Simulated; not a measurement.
# RbN3Te2 at 2 levels of theory: results, times and hardware

The system is a crystal of composition RbN3Te2. A relaxation of cell and atoms at the r²SCAN+rVV10 level (6 atoms, 4×4×8 k mesh) needed 1.7 min, on 2 threads of an Arm Neoverse V2. Every run below took under five minutes.

Starting cell: 6 atoms, space group Cmmm, edges of 6.452, 6.452 and 3.341 Å, angles of 90°, 90° and 123.6°, 19.32 Å³ per atom. Relaxation of cell and atoms, run with an electronic-structure code. Further output: fields on a grid. Settings: plane waves to 500 eV with PAW; a 4×4×8 k mesh; no spin polarisation. r²SCAN+rVV10 took 1.7 min on 2 threads of an Arm Neoverse V2. Result: relaxed volume 19.82 Å³/atom, no gap.

Starting cell: 6 atoms, space group Cmmm, edges of 7.604, 7.604 and 4.403 Å, angles of 90°, 90° and 142.1°, 26.05 Å³ per atom. Relaxation of cell and atoms, computed with an electronic-structure code. Settings: plane waves to 420 eV with PAW; a 4×4×6 k mesh; no spin polarisation. PBEsol took 21 s on 2 threads of an Intel Xeon 6975P-C (Granite Rapids). Result: relaxed volume 20.50 Å³/atom, no gap.

The r²SCAN+rVV10 run was launched with `dft run input.yaml --threads 2 --pin off --max-ram 2211MiB --backend cpu --events-out ev --progress --plain --runs-dir out`.

Each time is the wall time of a single run on a shared host, where other jobs can slow it. The times of the program are those of a development build of December 2026. The results hold for the settings shown, and need not be converged.
